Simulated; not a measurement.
Cu16NH3 at 3 levels of theory: results, times and hardware

The system is a slab of composition Cu16NH3. A run at the r²SCAN level (20 atoms, 6×6×1 k mesh) took 52 s, on 4 threads of an Intel Xeon 6975P-C (Granite Rapids). Every run below took under a minute.

Cell: 20 atoms, edges of 5.105, 5.105 and 22.753 Å, angles of 90°, 90° and 60°. Single points with forces, run with an electronic-structure code. Settings: a 6×6×1 k mesh; no spin polarisation. Each run used 4 threads of an Intel Xeon 6975P-C (Granite Rapids).

Method  Basis        Gap (eV)  Largest force (eV/Å)  Wall time
LDA     PAW, 420 eV  none      0.540                 27 s
PBE     PAW, 420 eV  none      0.290                 26 s
r²SCAN  PAW, 500 eV  none      0.345                 52 s

No ratio to PBE is drawn for r²SCAN, since the runs differ in settings.

The r²SCAN run was launched with:
    dft run input.yaml --threads 4 --pin off --max-ram 8192MiB --backend cpu --events-out ev --progress --plain --runs-dir out

Each time is the wall time of a single run on a host shared with other jobs, which makes it rough. The program was a development build of December 2026, and later builds may differ in speed. The results hold for the settings shown, and need not be converged.
